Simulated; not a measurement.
# Timings for CHAlBP: HF and r²SCAN

CHAlBP (SMILES [AlH]1[B]2[P][C+]12) has 5 atoms, and is taken here with a charge of +1 and with spin multiplicity 2. A run at the r²SCAN-D4/def2-SVP level (69 basis functions) needed 2.1 s, on 1 thread of an Intel Xeon 6975P-C (Granite Rapids). Every run below took under ten seconds.

Neighbour distances include: C–P 1.68 Å, B–P 1.89 Å, Al–C 2.02 Å, Al–B 2.03 Å. Single points, run with an electronic-structure code. Settings: unrestricted. Each run used 1 thread of an Intel Xeon 6975P-C (Granite Rapids).
- r²SCAN-D4 (def2-SVP, 69 functions; no search from other starts): 2.1 s; energy −646.60021 hartree
- HF (STO-3G, 29 functions): 0.28 s; energy −637.97420 hartree

No ratio is drawn from the two times, since the runs differ in settings. ⟨S²⟩ of the unrestricted determinant reaches 1.02, against 0.75 for a pure spin state.

The r²SCAN-D4/def2-SVP run was launched with `dft run input.yaml --threads 1 --pin off --max-ram 2610MiB --events-out events.jsonl --progress --plain --runs-dir runs`.

Times are wall-clock times, each measured once on a host shared with other jobs, which makes it rough. The times of the program are those of a development build of December 2026. Unless noted, its times include a search for a lower state from other starts. Results belong to these settings; their convergence is not shown here.
